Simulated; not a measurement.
# What MP2 and CCSD(T) cost for Si2HOF3

Si2HOF3 (SMILES F[SiH]1O[Si]1(F)F) has 7 atoms, and is taken here as neutral and with spin multiplicity 1. A run at the CCSD(T)/def2-SVP level (97 basis functions) needed 13 s, on 1 thread of an Intel Xeon at 2.7 GHz. Every run below took under a minute.

Neighbour distances: Si–Si 2.19 Å, Si–F 1.61 to 1.62 Å, Si–O 1.69 to 1.72 Å, Si–H 1.48 Å. Single points, computed with an electronic-structure code. Each one ran with 1 thread of an Intel Xeon at 2.7 GHz.

| Method | Basis | Energy (hartree) | Correlation energy (hartree) | Wall time | Notes |
| --- | --- | --- | --- | --- | --- |
| MP2 | def2-TZVPP (222 functions) | −953.25978 | −1.20434 | 9.3 s | 14 frozen orbitals |
| CCSD(T) | def2-SVP (97 functions) | −952.28986 | −0.95475 | 13 s | 14 frozen orbitals |

No cost ratio is given, since the runs differ in settings.

The CCSD(T)/def2-SVP run was launched with `dft run input.yaml --threads 1 --pin off --max-ram 2610MiB --events-out events.jsonl --progress --plain --runs-dir runs`.

Each time is the wall time of a single run on a shared host, where other jobs can slow it. The program was a development build of December 2026, and later builds may differ in speed. Unless noted, its times include a search for a lower state from other starts. The results hold for the settings shown, and need not be converged.
